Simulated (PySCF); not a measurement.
# Timings for C6H8S: KT3 and PBE0

C6H8S (SMILES CCc1ccsc1) has 15 atoms, and is taken here as neutral and with spin multiplicity 1. A TDDFT calculation at the PBE0/def2-SVPD level (211 basis functions) needed 24 s in PySCF, on 1 thread of an Arm Neoverse V2. Every run below took under a minute.

Neighbour distances: C–S 1.72 Å, C–C 1.35 to 1.53 Å, C–H 1.07 to 1.09 Å. TDDFT calculations with polarisability, computed with PySCF 2.14.0 (with in-house routines). Settings: def2-SVPD (211 functions); density fitting. Each run used 1 thread of an Arm Neoverse V2.

| Method | Lowest singlet excitation (eV) | HOMO–LUMO gap (eV) | Wall time | Notes |
| --- | --- | --- | --- | --- |
| KT3 | 5.37 | 4.57 | 28 s | 1 singlet and 5 triplets; Tamm–Dancoff |
| PBE0 | 5.72 | 6.44 | 24 s | 6 singlets and 2 triplets |

No cost ratio is given, since the runs differ in settings.

Times are wall-clock times, each measured once on a host shared with other jobs, which makes it rough. Results belong to these settings; their convergence is not shown here.
